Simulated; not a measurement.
Timings for HfGe: PBE, CCSDT(Q) and more

HfGe has 2 atoms, and is taken here as neutral and with spin multiplicity 7, which need not be its ground state. A run at the CCSDT(Q)/def2-SVP level (64 basis functions) finished in 77 s, on 1 thread of an Arm Neoverse V2. Every run below took under five minutes.

Neighbour distances: Hf–Ge 2.60 Å. Single points, run with an electronic-structure code. Settings: core potential.

Method    Basis                       Energy (hartree)  Correlation energy (hartree)  Wall time  Hardware                                            Notes
LDA       def2-SVP (64 functions)     −2121.25072       –                             12 s       1 thread, Arm Neoverse V2                           unrestricted
PBE       def2-SVP (64 functions)     −2124.24926       –                             25 s       1 thread, Arm Neoverse V2                           unrestricted
r²SCAN    def2-SVP (64 functions)     −2124.56565       –                             57 s       1 thread, Arm Neoverse V2                           unrestricted
HF        def2-SVP (64 functions)     −2122.44325       –                             6.5 s      1 thread, Arm Neoverse V2                           unrestricted
B3LYP     def2-SVP (64 functions)     −2124.59384       –                             29 s       1 thread, Arm Neoverse V2                           unrestricted
PBE0      def2-SVP (64 functions)     −2124.26923       –                             12 s       1 thread, Arm Neoverse V2                           unrestricted
ωB97M-V   def2-SVP (64 functions)     −2124.33727       –                             56 s       1 thread, Arm Neoverse V2                           unrestricted
B2PLYP    def2-SVP (64 functions)     −2123.93836       –                             17 s       1 thread, Arm Neoverse V2                           18 frozen orbitals; unrestricted
RPA@PBE   def2-SVP (64 functions)     −2122.61369       −0.20792                      28 s       1 thread, Arm Neoverse V2                           18 frozen orbitals; unrestricted
CCSD(T)   def2-SVP (64 functions)     −2122.54447       −0.10122                      41 s       1 thread, Arm Neoverse V2                           18 frozen orbitals; unrestricted
CCSD(T)   def2-TZVPP (104 functions)  −2122.84266       −0.12298                      37 s       1 × NVIDIA H100 + 2 threads, AMD EPYC 7R13 (Zen 3)  18 frozen orbitals; restricted open-shell; also forces
CCSDT(Q)  def2-SVP (64 functions)     −2122.54555       −0.10229                      77 s       1 thread, Arm Neoverse V2                           18 frozen orbitals; unrestricted

No ratio to PBE/def2-SVP is drawn for the higher levels, because of different hardware or settings or searches for a lower state. CCSDT(Q)/def2-SVP lies 1.08 millihartree below CCSD(T)/def2-SVP.

The CCSDT(Q)/def2-SVP run was launched with:
    dft run in.yaml --threads 1 --pin off --events-out ev --progress --plain --max-ram 2393MiB

Each time is the wall time of a single run on a host shared with other jobs, which makes it rough. Other jobs may have used the GPU too. The times of the program are those of a development build of December 2026. Unless noted, its times include a search for a lower state from other starts. Results belong to these settings; their convergence is not shown here.
